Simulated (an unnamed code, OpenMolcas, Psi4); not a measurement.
The cost of calculations on CH6ClNSi

CH6ClNSi has 10 atoms, and is taken here with a charge of +1 and with spin multiplicity 2. A run at the CCSD(T)/def2-TZVPP level (230 basis functions) needed 25 s in the unnamed code, on one NVIDIA H100 GPU and 2 threads of an AMD EPYC 7R13 (Zen 3).

Neighbour distances include: Si–Cl 2.08 Å, Si–N 1.71 Å, Si–C 1.85 Å, Si–H 1.48 Å. Single points, run with the unnamed code. Settings: unrestricted.

Method     Basis                       Energy (hartree)  Correlation energy (hartree)  Wall time  Hardware                                            Notes
PBE-D4     def2-TZVPP (230 functions)  −845.50796        –                             15 s       2 threads, AMD EPYC 7R13 (Zen 3)
r²SCAN-D4  def2-TZVPP (230 functions)  −845.85442        –                             45 s       2 threads, AMD EPYC 7R13 (Zen 3)
B3LYP-D4   def2-TZVPP (230 functions)  −846.01113        –                             29 s       2 threads, AMD EPYC 7R13 (Zen 3)
PBE0-D4    def2-TZVPP (230 functions)  −845.57657        –                             23 s       2 threads, AMD EPYC 7R13 (Zen 3)
ωB97M-V    def2-TZVPP (230 functions)  −845.85763        –                             49 s       2 threads, AMD EPYC 7R13 (Zen 3)
B2PLYP     def2-TZVPP (230 functions)  −845.62005        –                             19 s       2 threads, AMD EPYC 7R13 (Zen 3)                    12 frozen orbitals
MP2        def2-QZVPP (434 functions)  −844.81475        −0.70406                      30 s       1 × NVIDIA H100 + 2 threads, AMD EPYC 7R13 (Zen 3)  12 frozen orbitals
CCSD(T)    def2-TZVPP (230 functions)  −844.82123        −0.73727                      25 s       1 × NVIDIA H100 + 2 threads, AMD EPYC 7R13 (Zen 3)  12 frozen orbitals

No ratio to PBE-D4/def2-TZVPP is drawn for the higher levels, because of different hardware or settings or searches for a lower state.

Neighbour distances include: Si–Cl 2.08 Å, Si–N 1.71 Å, Si–C 1.85 Å, Si–H 1.48 Å. Single points, run with Psi4 1.11. Settings: 6-31G* (76 functions); unrestricted.

Method      Energy (hartree)  Correlation energy (hartree)  Hardware                                             Notes
PBE         −845.38069        –                             1 thread, Intel Xeon 6975P-C (Granite Rapids)        also forces
r²SCAN      −845.73240        –                             1 thread, Intel Xeon Platinum 8259CL (Cascade Lake)  also forces
HF          −843.91892        –                             1 thread, Intel Xeon Platinum 8375C (Ice Lake)       also forces
HSE06       −845.49661        –                             1 thread, Intel Xeon Platinum 8259CL (Cascade Lake)  also forces
DSD-PBEP86  −844.94400        –                             1 thread, Intel Xeon 6975P-C (Granite Rapids)        12 frozen orbitals; density fitting for correlation
MP2         −844.39859        −0.47968                      1 thread, Intel Xeon Platinum 8375C (Ice Lake)       12 frozen orbitals
MP3         −844.44135        −0.52243                      1 thread, Intel Xeon 6975P-C (Granite Rapids)        12 frozen orbitals
CCSD        −844.45558        −0.53666                      1 thread, Intel Xeon Platinum 8375C (Ice Lake)       12 frozen orbitals

MP2 gives 89 % of the correlation energy of CCSD. The T1 diagnostic reaches 0.078, so coupled cluster is less dependable here than usual.

The geometry is the same as just above. Single points, run with OpenMolcas 26.06. Settings: 6-31G* (76 functions). Hardware for each run: 1 thread of an AMD EPYC 7R43 (Zen 3).

Method   Energy (hartree)  Notes
PBE      −845.38070        unrestricted
r²SCAN   −845.73250        unrestricted
HF       −843.96544        unrestricted
B3LYP    −845.87883        unrestricted
CCSD(T)  −844.49576        12 frozen orbitals; restricted open-shell

The CCSD(T)/def2-TZVPP run was launched with:
    dft run in.yaml --threads 2 --pin off --events-out ev --progress --plain --max-ram 32768MiB --backend cuda --devices 0, --max-vram 18GiB

Times are wall-clock times, each measured once on a host shared with other jobs, which makes it rough. Other jobs may have used the GPU too. The times of the unnamed code are those of a development build of December 2026. Unless noted, its times include a search for a lower state from other starts. The results hold for the settings shown, and need not be converged.
